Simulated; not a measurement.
# Timings for C3H3ClO: LDA, CCSD(T) and more

C3H3ClO (SMILES ClC1=CCO1) has 8 atoms, and is taken here as neutral and with spin multiplicity 1. A run at the CCSD(T)/def2-TZVPP level (208 basis functions) took 3.5 min, on 2 threads of an Intel Xeon at 2.5 GHz.

Neighbour distances: C–Cl 1.69 Å, C–O 1.37 to 1.47 Å, C–C 1.33 to 1.50 Å, C–H 1.07 to 1.09 Å. Single points, run with an electronic-structure code. Each run used 2 threads of an Intel Xeon at 2.5 GHz.

| Method | Basis | Energy (hartree) | Correlation energy (hartree) | HOMO–LUMO gap (eV) | Dipole (D) | Wall time | Notes |
| --- | --- | --- | --- | --- | --- | --- | --- |
| LDA | def2-TZVPP (208 functions) | −648.48239 | – | 4.89 | – | 10 s |  |
| revPBE-D4 | def2-TZVPP (208 functions) | −651.44933 | – | 4.93 | – | 12 s |  |
| B97M-V | def2-TZVPP (208 functions) | −651.42517 | – | 5.47 | – | 31 s |  |
| r²SCAN-D4 | def2-TZVPP (208 functions) | −651.42854 | – | 5.34 | 1.91 | 24 s | also forces |
| BHLYP-D4 | def2-TZVPP (208 functions) | −651.45241 | – | 9.28 | – | 16 s |  |
| HSE06-D4 | def2-TZVPP (208 functions) | −651.18142 | – | 6.33 | – | 18 s |  |
| PBE0-D4 | def2-TZVPP (208 functions) | −651.19913 | – | 7.12 | – | 19 s |  |
| PBE-QIDH | def2-TZVPP (208 functions) | −651.07696 | – | – | – | 28 s | 9 frozen orbitals |
| MP2 | def2-QZVPP (388 functions) | −650.70684 | −0.97014 | – | – | 69 s | 9 frozen orbitals |
| RPA@PBE | def2-TZVPP (208 functions) | −651.08300 | −1.42347 | – | – | 20 s | 9 frozen orbitals |
| CCSD(T) | def2-TZVPP (208 functions) | −650.68848 | −0.97281 | – | – | 3.5 min | 9 frozen orbitals |

On like hardware and at like settings, CCSD(T)/def2-TZVPP took about 11 times as long as RPA@PBE/def2-TZVPP. A busy host probably lengthened the run of LDA/def2-TZVPP.

The CCSD(T)/def2-TZVPP run was launched with `dft run in.yaml --threads 2 --pin off --events-out ev --progress --plain --max-ram 4352MiB`.

Times are wall-clock times, each measured once on a host shared with other jobs, which makes it rough. The program was a development build of December 2026, and later builds may differ in speed. Unless noted, its times include a search for a lower state from other starts. The results hold for the settings shown, and need not be converged.
